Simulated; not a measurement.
NbB at 10 levels of theory: results, times and hardware

NbB has 2 atoms, and is taken here as neutral and with spin multiplicity 7, which need not be its ground state. A run at the CCSDTQ/def2-SVP level (45 basis functions) finished in 88 s, on one NVIDIA H100 GPU and 2 threads of an AMD EPYC 7R13 (Zen 3).

Neighbour distances: Nb–B 1.98 Å. Single points, computed with an electronic-structure code. Settings: def2-SVP (45 functions); core potential.

Method    Energy (hartree)  Correlation energy (hartree)  Dipole (D)  Wall time  Hardware                                            Notes
PBE       −81.52857         –                             –           3.8 s      1 thread, AMD EPYC 7R13 (Zen 3)                     unrestricted
r²SCAN    −81.56840         –                             2.46        7.5 s      1 thread, AMD EPYC 7R13 (Zen 3)                     unrestricted; also forces
HF        −80.85541         –                             –           1.3 s      1 thread, AMD EPYC 7R13 (Zen 3)                     unrestricted
B3LYP     −81.56195         –                             –           1.6 s      1 thread, AMD EPYC 7R13 (Zen 3)                     unrestricted
HSE06     −81.50118         –                             –           1.8 s      1 thread, AMD EPYC 7R13 (Zen 3)                     unrestricted
PBE0      −81.50331         –                             2.49        1.7 s      1 thread, AMD EPYC 7R13 (Zen 3)                     unrestricted; also forces
B2PLYP    −81.33080         –                             –           2.7 s      1 thread, AMD EPYC 7R13 (Zen 3)                     5 frozen orbitals; unrestricted
RPA@PBE   −81.10175         −0.26190                      –           7.5 s      1 thread, AMD EPYC 7R13 (Zen 3)                     5 frozen orbitals; unrestricted
CCSDT(Q)  −81.00905         −0.15364                      –           25 s       1 thread, AMD EPYC 7R13 (Zen 3)                     5 frozen orbitals; unrestricted
CCSDTQ    −81.00708         −0.15617                      –           88 s       1 × NVIDIA H100 + 2 threads, AMD EPYC 7R13 (Zen 3)  5 frozen orbitals; restricted open-shell

No ratio to PBE is drawn for the higher levels, because of different hardware or settings or searches for a lower state. A busy host probably lengthened the run of CCSDTQ.

The CCSDTQ run was launched with:
    dft run in.yaml --threads 2 --pin off --events-out ev --progress --plain --max-ram 24576MiB --backend cuda --devices 0, --max-vram 18GiB

Times are wall-clock times, each measured once on a shared host, where other jobs can slow it. Other jobs may have used the GPU too. The program was a development build of December 2026, and later builds may differ in speed. Unless noted, its times include a search for a lower state from other starts. The results hold for the settings shown, and need not be converged.
